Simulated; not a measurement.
# What r²SCAN and ωB97M-V cost for C2H5FZn

C2H5FZn (SMILES FC[CH2][ZnH]) has 9 atoms, and is taken here as neutral and with spin multiplicity 3, which need not be its ground state. A run at the ωB97M-V/aug-cc-pVDZ level (173 basis functions) finished in 1.7 min, on 4 threads of an Arm Neoverse V2. Every run below took under five minutes.

Neighbour distances include: Zn–C 2.02 Å, C–F 1.42 Å, C–C 1.52 Å, Zn–H 1.52 Å. Single point, computed with an electronic-structure code. Settings: def2-SVP (98 functions); unrestricted; no search from other starts. r²SCAN-D4 took 4.2 s on 2 threads of an Arm Neoverse V2. Result: energy −1957.71480 hartree.

Another geometry was used too. Neighbour distances include: Zn–C 2.03 Å, C–F 1.43 Å, C–C 1.44 Å, Zn–H 1.52 Å. The geometry need not be a minimum. Single point with forces, computed with an electronic-structure code. Settings: aug-cc-pVDZ (173 functions); unrestricted. ωB97M-V took 1.7 min on 4 threads of an Arm Neoverse V2. Result: energy −1958.10809 hartree, dipole 5.24 D.

The ωB97M-V/aug-cc-pVDZ run was launched with `dft run in.yaml --threads 4 --pin off --events-out ev --progress --plain --max-ram 10444MiB`.

Times are wall-clock times, each measured once on a shared host, where other jobs can slow it. The times of the program are those of a development build of December 2026. Unless noted, its times include a search for a lower state from other starts. The results hold for the settings shown, and need not be converged.
